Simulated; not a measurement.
# C4H10OSi2 at 2 levels of theory: results, times and hardware

C4H10OSi2 (SMILES C=CC1C[SiH2]O[SiH2]1) has 17 atoms, and is taken here as neutral and with spin multiplicity 3, which need not be its ground state. A run at the CCSD(T)/def2-SVP level (156 basis functions) finished in 2.5 min, on 4 threads of an Arm Neoverse V2. Every run below took under five minutes.

Neighbour distances include: Si–O 1.69 to 1.70 Å, Si–C 1.91 to 1.94 Å, C–C 1.45 to 1.56 Å, Si–H 1.50 to 1.51 Å. Single points, computed with an electronic-structure code. Settings: unrestricted. Hardware for each run: 4 threads of an Arm Neoverse V2.
- MP2 (def2-TZVPP, 379 functions; 15 frozen orbitals): 17 s; energy −811.23375 hartree, correlation energy −1.10263 hartree
- CCSD(T) (def2-SVP, 156 functions; 15 frozen orbitals): 2.5 min; energy −810.65311 hartree, correlation energy −0.99763 hartree

No cost ratio is given, since the runs differ in settings.

The CCSD(T)/def2-SVP run was launched with `dft run input.yaml --threads 4 --pin off --max-ram 7830MiB --events-out events.jsonl --progress --plain --runs-dir runs`.

Times are wall-clock times, each measured once on a host shared with other jobs, which makes it rough. The times of the program are those of a development build of December 2026. Unless noted, its times include a search for a lower state from other starts. The results hold for the settings shown, and need not be converged.
